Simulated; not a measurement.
# LiFePO4: results and run times by method

The system is a periodic cell of composition LiFePO4. A run at the r²SCAN level (28 atoms, 2×4×6 k mesh) needed 97 s, on 8 threads of an AMD EPYC 7R43 (Zen 3). Every run below took under five minutes.

Cell: 28 atoms, space group Pnma, edges of 10.497, 6.089 and 4.759 Å, angles of 90°, 10.86 Å³ per atom. Single points with forces, stress, bands on a path and populations, run with an electronic-structure code. Settings: a 2×4×6 k mesh; spin-polarised. Each run used 8 threads of an AMD EPYC 7R43 (Zen 3).

| Method | Basis | Gap (eV) | Pressure (GPa) | Largest force (eV/Å) | Net moment (μB) | Wall time | Notes |
| --- | --- | --- | --- | --- | --- | --- | --- |
| PBE+U | PAW, 420 eV | 4.21 | 0.0 | 0.001 | 16.00 | 1.8 min | U = 5.3 eV on Fe |
| PBEsol+U | PAW, 420 eV | 4.08 | −4.3 | 0.175 | 16.00 | 1.8 min | U = 5.3 eV on Fe |
| r²SCAN | PAW, 500 eV | 1.21 | −6.9 | – | 16.00 | 97 s |  |

No ratio to PBE+U is drawn for r²SCAN, since the runs differ in settings.

The r²SCAN run was launched with `dft run input.yaml --threads 8 --pin off --max-ram 20480MiB --backend cpu --events-out ev --progress --plain --runs-dir out`.

Times are wall-clock times, each measured once on a shared host, where other jobs can slow it. The times of the program are those of a development build of December 2026. With spin, its times can include a search for a lower state. Gaps are read on the k mesh, which can miss the band edges. Some runs may not have reached the lowest state. Results belong to these settings; their convergence is not shown here.
